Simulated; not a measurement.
# What HF and r²SCAN cost for SiH2Se2F2

SiH2Se2F2 (SMILES F[SiH2][Se][Se]F) has 7 atoms, and is taken here as neutral and with spin multiplicity 1. A run at the r²SCAN-D4/def2-SVP level (120 basis functions) needed 2.9 s, on 2 threads of an Arm Neoverse V1. Every run below took under ten seconds.

Neighbour distances include: Se–Se 2.26 Å, Si–Se 2.31 Å, Se–F 1.87 Å, Si–F 1.60 Å. Single points, computed with an electronic-structure code. Each one ran with 2 threads of an Arm Neoverse V1.
- r²SCAN-D4 (def2-SVP, 120 functions; no search from other starts): 2.9 s; energy −5292.59799 hartree, HOMO–LUMO gap 2.91 eV
- HF (STO-3G, 57 functions): 0.46 s; energy −5229.97973 hartree

No cost ratio is given, since the runs differ in settings.

The r²SCAN-D4/def2-SVP run was launched with `dft run input.yaml --threads 2 --pin off --max-ram 5220MiB --events-out events.jsonl --progress --plain --runs-dir runs`.

Times are wall-clock times, each measured once on a host shared with other jobs, which makes it rough. The times of the program are those of a development build of December 2026. Unless noted, its times include a search for a lower state from other starts. The results hold for the settings shown, and need not be converged.
